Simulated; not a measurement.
# C4H4N2OS: results and run times by method

C4H4N2OS (SMILES C=COc1ncns1) has 12 atoms, and is taken here as neutral and with spin multiplicity 1. A run at the r²SCAN-D4/def2-SVP level (136 basis functions) finished in 1.8 s, on 4 threads of an Arm Neoverse V1. Every run below took under ten seconds.

Neighbour distances include: N–S 1.64 Å, C–S 1.77 Å, C–O 1.32 to 1.38 Å, C–N 1.29 to 1.35 Å. Single points, run with an electronic-structure code. Hardware for each run: 4 threads of an Arm Neoverse V1.

| Method | Basis | Energy (hartree) | Wall time | Notes |
| --- | --- | --- | --- | --- |
| r²SCAN-D4 | def2-SVP (136 functions) | −737.11496 | 1.8 s | no search from other starts |
| HF | STO-3G (48 functions) | −726.37498 | 0.20 s |  |

No cost ratio is given, since the runs differ in settings.

The r²SCAN-D4/def2-SVP run was launched with `dft run input.yaml --threads 4 --pin off --max-ram 7830MiB --events-out events.jsonl --progress --plain --runs-dir runs`.

Times are wall-clock times, each measured once on a host shared with other jobs, which makes it rough. The program was a development build of December 2026, and later builds may differ in speed. Unless noted, its times include a search for a lower state from other starts. The results hold for the settings shown, and need not be converged.
